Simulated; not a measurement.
# Timings for C6H16Ge: PBE, B3LYP and more

C6H16Ge has 23 atoms, and is taken here with a charge of −1 and with spin multiplicity 2. A run at the B3LYP-D4/def2-TZVPD level (420 basis functions) took 19 s, on one NVIDIA H100 GPU and 2 threads of an AMD EPYC 7R13 (Zen 3), building on an earlier run. Every run below took under a minute.

Neighbour distances: Ge–C 1.96 to 1.97 Å, C–C 1.53 Å, C–H 1.10 to 1.11 Å. Single points, run with an electronic-structure code. Settings: unrestricted.
- PBE-D4 (def2-TZVPD, 420 functions; no search from other starts; started from an earlier run): 15 s on one NVIDIA H100 GPU and 2 threads of an AMD EPYC 7R13 (Zen 3); energy −2314.70441 hartree
- B3LYP-D4 (def2-TZVPD, 420 functions; no search from other starts; started from an earlier run): 19 s on one NVIDIA H100 GPU and 2 threads of an AMD EPYC 7R13 (Zen 3); energy −2315.44447 hartree
- PBE0-D4 (def2-TZVPD, 420 functions; no search from other starts): 25 s on one NVIDIA H100 GPU and 2 threads of an AMD EPYC 7R13 (Zen 3); energy −2314.80123 hartree
- ωB97M-V (6-31G, 113 functions; density fitting; also forces): 52 s on 4 threads of an Arm Neoverse V1; energy −2314.48919 hartree

No ratio to PBE-D4/def2-TZVPD is drawn for B3LYP-D4/def2-TZVPD, PBE0-D4/def2-TZVPD or ωB97M-V/6-31G, because of different hardware or settings or a start from an earlier run. The highest filled level lies above zero in at least one run, where the extra charge is then held only by the finite basis.

The B3LYP-D4/def2-TZVPD run was launched with `dft run in.yaml --threads 2 --pin off --events-out ev --progress --plain --max-ram 32768MiB --backend cuda --devices 0, --max-vram 18GiB`.

Times are wall-clock times, each measured once on a shared host, where other jobs can slow it. Other jobs may have used the GPU too. The program was a development build of December 2026, and later builds may differ in speed. Unless noted, its times include a search for a lower state from other starts. Results belong to these settings; their convergence is not shown here.
